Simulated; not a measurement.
NaAg3S2 at 2 levels of theory: results, times and hardware

The system is a periodic cell of composition NaAg3S2. A relaxation of cell and atoms at the r²SCAN level (24 atoms, 4×4×4 k mesh) finished in 2.5 min, on 4 threads of an Arm Neoverse N1.

Starting cell: 24 atoms, space group Fd-3m, edges of 8.763 Å, angles of 60°, 19.83 Å³ per atom. Relaxations of cell and atoms, computed with an electronic-structure code. Settings: a 4×4×4 k mesh; no spin polarisation.

Method  Basis        Relaxed volume (Å³/atom)  Gap (eV)  Wall time  Hardware
PBE     PAW, 420 eV  20.70                     0.93      6.5 min    1 thread, Intel Xeon at 2.5 GHz (Skylake/Cascade Lake)
r²SCAN  PAW, 500 eV  19.91                     1.44      2.5 min    4 threads, Arm Neoverse N1

No cost ratio is given, since the runs differ in hardware and settings.

The r²SCAN run was launched with:
    dft run input.yaml --threads 4 --pin off --max-ram 8192MiB --backend cpu --events-out ev --progress --plain --runs-dir out

Each time is the wall time of a single run on a shared host, where other jobs can slow it. The times of the program are those of a development build of December 2026. Gaps are read on the k mesh, which can miss the band edges. The results hold for the settings shown, and need not be converged.
